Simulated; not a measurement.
# The cost of calculations on C3H5Cl2F

C3H5Cl2F (SMILES CC(F)(Cl)CCl) has 11 atoms, and is taken here as neutral and with spin multiplicity 1. A run at the CCSD(T)/def2-TZVPP level (278 basis functions) finished in 6.1 min, on 4 threads of an Arm Neoverse V1. Every run below took under ten minutes.

Neighbour distances: C–Cl 1.78 to 1.80 Å, C–F 1.36 Å, C–C 1.50 to 1.52 Å, C–H 1.09 Å. Single points, run with an electronic-structure code. Hardware for each run: 4 threads of an Arm Neoverse V1.

| Method | Basis | Energy (hartree) | Correlation energy (hartree) | HOMO–LUMO gap (eV) | Dipole (D) | Wall time | Notes |
| --- | --- | --- | --- | --- | --- | --- | --- |
| BLYP-D4 | def2-TZVPP (278 functions) | −1137.63902 | – | 6.20 | – | 2.9 s |  |
| SVWN5 | def2-TZVPP (278 functions) | −1133.02038 | – | – | – | 1.7 s |  |
| B97M-V | def2-TZVPP (278 functions) | −1137.42704 | – | 7.04 | – | 14 s |  |
| r²SCAN-D4 | def2-TZVPP (278 functions) | −1137.52843 | – | 6.80 | 1.57 | 7.0 s | also forces |
| HSE06-D4 | def2-TZVPP (278 functions) | −1137.13994 | – | 8.00 | – | 5.0 s |  |
| PBE0-D4 | def2-TZVPP (278 functions) | −1137.16695 | – | 8.79 | – | 4.7 s |  |
| ωB97X-V | def2-TZVPP (278 functions) | −1137.49851 | – | 13.59 | – | 11 s |  |
| PBE-QIDH | def2-TZVPP (278 functions) | −1136.96469 | – | – | – | 8.5 s | 14 frozen orbitals |
| MP2 | def2-QZVPP (518 functions) | −1136.34337 | −1.23925 | – | – | 35 s | 14 frozen orbitals |
| RPA@PBE | def2-TZVPP (278 functions) | −1136.83700 | −1.83652 | – | – | 8.0 s | 14 frozen orbitals |
| CCSD(T) | def2-TZVPP (278 functions) | −1136.31454 | −1.24532 | – | – | 6.1 min | 14 frozen orbitals |

At the same numerical settings on the same kind of machine, PBE-QIDH/def2-TZVPP took about 3.0 times as long as BLYP-D4/def2-TZVPP, RPA@PBE/def2-TZVPP about 2.8 times and CCSD(T)/def2-TZVPP about 130 times. No ratio to BLYP-D4/def2-TZVPP is drawn for r²SCAN-D4/def2-TZVPP or MP2/def2-QZVPP, since the runs differ in settings.

The CCSD(T)/def2-TZVPP run was launched with `dft run in.yaml --threads 4 --pin off --events-out ev --progress --plain --max-ram 10444MiB`.

Times are wall-clock times, each measured once on a host shared with other jobs, which makes it rough. The program was a development build of December 2026, and later builds may differ in speed. Unless noted, its times include a search for a lower state from other starts. The results hold for the settings shown, and need not be converged.
